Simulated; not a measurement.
# SnO2 at 2 levels of theory: results, times and hardware

The system is a crystal of composition SnO2. A relaxation of cell and atoms at the r²SCAN level (12 atoms, 4×6×4 k mesh) needed 1.9 min, on 2 threads of an Intel Xeon Platinum 8259CL (Cascade Lake). Every run below took under five minutes.

Starting cell: 12 atoms, space group Pnma, edges of 5.305, 3.571 and 7.310 Å, angles of 90°, 11.54 Å³ per atom. Relaxations of cell and atoms, computed with an electronic-structure code. Settings: a 4×6×4 k mesh; no spin polarisation.

| Method | Basis | Relaxed volume (Å³/atom) | Gap (eV) | Wall time | Hardware |
| --- | --- | --- | --- | --- | --- |
| LDA | PAW, 420 eV | 10.59 | 0.66 | 3.0 min | 2 threads, AMD EPYC (Zen 3) |
| r²SCAN | PAW, 500 eV | 11.01 | 1.14 | 1.9 min | 2 threads, Intel Xeon Platinum 8259CL (Cascade Lake) |

No cost ratio is given, since the runs differ in hardware and settings.

The r²SCAN run was launched with `dft run input.yaml --threads 2 --pin off --max-ram 5120MiB --backend cpu --events-out ev --progress --plain --runs-dir out`.

Each time is the wall time of a single run on a shared host, where other jobs can slow it. The times of the program are those of a development build of December 2026. Gaps are read on the k mesh, which can miss the band edges. Results belong to these settings; their convergence is not shown here.
